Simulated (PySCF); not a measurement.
# What BLYP and PBE0 cost for C3H5O2

C3H5O2 (SMILES [CH-]1OCCO1) has 10 atoms, and is taken here with a charge of −1 and with spin multiplicity 1. A run at the PBE0-D3(BJ)/ma-def2-TZVP level (205 basis functions) finished in 7.0 s in PySCF, on 1 thread of an Arm Neoverse V1. Every run below took under a minute.

Neighbour distances: C–O 1.40 to 1.45 Å, C–C 1.55 Å, C–H 1.11 to 1.14 Å. Single points, run with PySCF 2.14.0 (with in-house routines). Settings: ma-def2-TZVP (205 functions); density fitting. Each one ran with 1 thread of an Arm Neoverse V1.
- BLYP-D3(BJ): 19 s; energy −267.73738 hartree, HOMO–LUMO gap 1.22 eV
- r²SCAN-D3(BJ): 29 s; energy −267.65526 hartree, HOMO–LUMO gap 1.67 eV
- M06: 19 s; energy −267.63806 hartree, HOMO–LUMO gap 1.91 eV
- PBE0-D3(BJ): 7.0 s; energy −267.50119 hartree, HOMO–LUMO gap 2.53 eV

With matching settings and hardware, PBE0-D3(BJ) took about 0.37 times as long as BLYP-D3(BJ). A ratio under one can come from fewer iterations or a quieter host. No ratio to BLYP-D3(BJ) is drawn for r²SCAN-D3(BJ) or M06, since the runs differ in settings. The highest filled level lies above zero in at least one run, where the extra charge is then held only by the finite basis.

Times are wall-clock times, each measured once on a shared host, where other jobs can slow it. The results hold for the settings shown, and need not be converged.
